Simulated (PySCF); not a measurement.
# How long does CAM-B3LYP take for C3H9Eu?

C3H9Eu has 13 atoms, and is taken here as neutral and with spin multiplicity 1. A run at the CAM-B3LYP level (120 basis functions) finished in 10 s in PySCF, on 2 threads of an Arm Neoverse V1, building on an earlier run. Every run below took under a minute.

Neighbour distances: Eu–C 2.40 Å, C–H 1.11 to 1.12 Å. Single points with forces, computed with PySCF 2.14.0. Settings: Eu lcecp-1-SVP with ECP52, C def2-SVP, H def2-SVP (120 functions); density fitting; 6 f electrons in the core, outside the multiplicity; started from an earlier run. Each run used 2 threads of an Arm Neoverse V1.
- BP86: 8.3 s; energy −154.97421 hartree, HOMO–LUMO gap 2.87 eV, dipole 4.37 D
- TPSS: 14 s; energy −154.94667 hartree, HOMO–LUMO gap 2.97 eV, dipole 4.72 D
- CAM-B3LYP: 10 s; energy −154.78858 hartree, HOMO–LUMO gap 6.44 eV, dipole 5.17 D
- TPSSh: 13 s; energy −154.92905 hartree, HOMO–LUMO gap 3.67 eV, dipole 4.91 D

No ratio to BP86 is drawn for TPSS, CAM-B3LYP or TPSSh, because of a start from an earlier run.

The CAM-B3LYP run was launched with `OMP_NUM_THREADS=2 python run.py`.

Times are wall-clock times, each measured once on a shared host, where other jobs can slow it. The results hold for the settings shown, and need not be converged.
